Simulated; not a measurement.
# Timings for C2H5FOSi: PBE, CCSD(T) and more

C2H5FOSi (SMILES C=CO[SiH2]F) has 10 atoms, and is taken here as neutral and with spin multiplicity 1. A run at the CCSD(T)/def2-TZVPP level (236 basis functions) finished in 1.8 min, on 4 threads of an Arm Neoverse V1.

Neighbour distances include: Si–F 1.59 Å, Si–O 1.63 Å, C–O 1.36 Å, C–C 1.32 Å. Single points, run with an electronic-structure code. Each run used 4 threads of an Arm Neoverse V1.

| Method | Basis | Energy (hartree) | Correlation energy (hartree) | HOMO–LUMO gap (eV) | Dipole (D) | Wall time | Notes |
| --- | --- | --- | --- | --- | --- | --- | --- |
| PBE-D4 | def2-TZVPP (236 functions) | −543.54467 | – | 5.33 | 1.17 | 2.0 s | also forces |
| r²SCAN-D4 | def2-TZVPP (236 functions) | −543.82391 | – | 5.82 | 1.21 | 3.8 s | also forces |
| B3LYP-D4 | def2-TZVPP (236 functions) | −544.01428 | – | 7.05 | 1.28 | 3.3 s | also forces |
| PBE0-D4 | def2-TZVPP (236 functions) | −543.58196 | – | 7.53 | – | 2.2 s |  |
| ωB97X-V | def2-TZVPP (236 functions) | −543.84576 | – | 12.05 | – | 6.0 s |  |
| B2PLYP | def2-TZVPP (236 functions) | −543.68587 | – | – | – | 4.2 s | 9 frozen orbitals |
| MP2 | def2-QZVPP (448 functions) | −543.10959 | −0.99790 | – | – | 17 s | 9 frozen orbitals |
| CCSD(T) | def2-TZVPP (236 functions) | −543.08107 | −0.99120 | – | – | 1.8 min | 9 frozen orbitals |

At the same numerical settings on the same kind of machine, r²SCAN-D4/def2-TZVPP took about 1.9 times as long as PBE-D4/def2-TZVPP, and B3LYP-D4/def2-TZVPP about 1.7 times. No ratio to PBE-D4/def2-TZVPP is drawn for the other higher levels, since the runs differ in settings.

The CCSD(T)/def2-TZVPP run was launched with `dft run in.yaml --threads 4 --pin off --events-out ev --progress --plain --max-ram 10444MiB`.

Each time is the wall time of a single run on a host shared with other jobs, which makes it rough. The times of the program are those of a development build of December 2026. Unless noted, its times include a search for a lower state from other starts. The results hold for the settings shown, and need not be converged.
